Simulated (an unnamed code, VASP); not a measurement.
# Timings for ThCu2P2: PBE, HSE06 and more

The system is a crystal of composition ThCu2P2. A run at the HSE06 level (5 atoms, 6×6×4 k mesh) took 56 s in the unnamed code, on 4 threads of an Arm Neoverse V2.

Cell: 5 atoms, space group P-3m1, edges of 4.023, 4.023 and 6.490 Å, angles of 90°, 90° and 120°, 18.19 Å³ per atom. Single points with forces, stress, populations and fields on a grid, computed with the unnamed code. Settings: no spin polarisation. Hardware for each run: 4 threads of an Arm Neoverse V2.

| Method | Basis | k mesh | Gap (eV) | Pressure (GPa) | Largest force (eV/Å) | Wall time | Notes |
| --- | --- | --- | --- | --- | --- | --- | --- |
| PBE | PAW, 420 eV | 8×8×6 | 0.12 | 0.0 | 0.007 | 21 s | also bands on a path, DOS and Bader charges |
| r²SCAN | PAW, 500 eV | 8×8×6 | 0.26 | −0.8 | 0.089 | 7.7 s |  |
| HSE06 | PAW, 420 eV | 6×6×4 | 0.42 | 0.0 | 0.274 | 56 s |  |

No ratio to PBE is drawn for r²SCAN or HSE06, since the runs differ in settings.

Another cell: 5 atoms, space group P-3m1, edges of 4.028, 4.028 and 6.469 Å, angles of 90°, 90° and 120°, 18.18 Å³ per atom. Single points with forces and stress, run with VASP 6.6.1.

| Method | Basis | k mesh | Gap (eV) | Pressure (GPa) | Largest force (eV/Å) | Hardware | Notes |
| --- | --- | --- | --- | --- | --- | --- | --- |
| PBE+U | PAW (Cu, P, Th), 520 eV | 6×6×3 | 0.49 | 0.9 | 0.077 | 1 MPI rank, AMD EPYC 7R13 (Zen 3) | U = 4 eV on Cu; spin-polarised; also populations |
| r²SCAN | PAW (Cu, P, Th), 800 eV | 7×7×4 | 0.48 | −0.4 | 0.282 | 1 MPI rank, AMD EPYC (Zen 5) | no spin polarisation |
| HSE06 | PAW (Cu, P, Th), 520 eV | 4×4×2 | 0.52 | 0.2 | 0.104 | 4 MPI ranks, Intel Xeon Platinum 8559C (Emerald Rapids) | spin-polarised; also populations |

Starting cell: 5 atoms, space group P-3m1, edges of 4.021, 4.021 and 6.491 Å, angles of 90°, 90° and 120°, 18.18 Å³ per atom. Relaxations at fixed volume, run with the unnamed code. Settings: an 8×8×4 k mesh; no spin polarisation. Each run used 8 threads of an Arm Neoverse V2.

| Method | Basis | Gap (eV) | Wall time |
| --- | --- | --- | --- |
| PBE-D3(BJ) | PAW, 420 eV | 0.10 | 3.1 s |
| r²SCAN-D3(BJ)-ATM | PAW, 500 eV | 0.26 | 11 s |

No ratio is drawn from the two times, since the runs differ in settings.

The HSE06 (unnamed code) run was launched with `dft run input.yaml --threads 4 --pin off --max-ram 6144MiB --backend cpu --events-out ev --progress --plain --runs-dir out`.

Each time is the wall time of a single run on a shared host, where other jobs can slow it. The unnamed code was a development build of December 2026, and later builds may differ in speed. Gaps are read on the k mesh, which can miss the band edges. The results hold for the settings shown, and need not be converged.
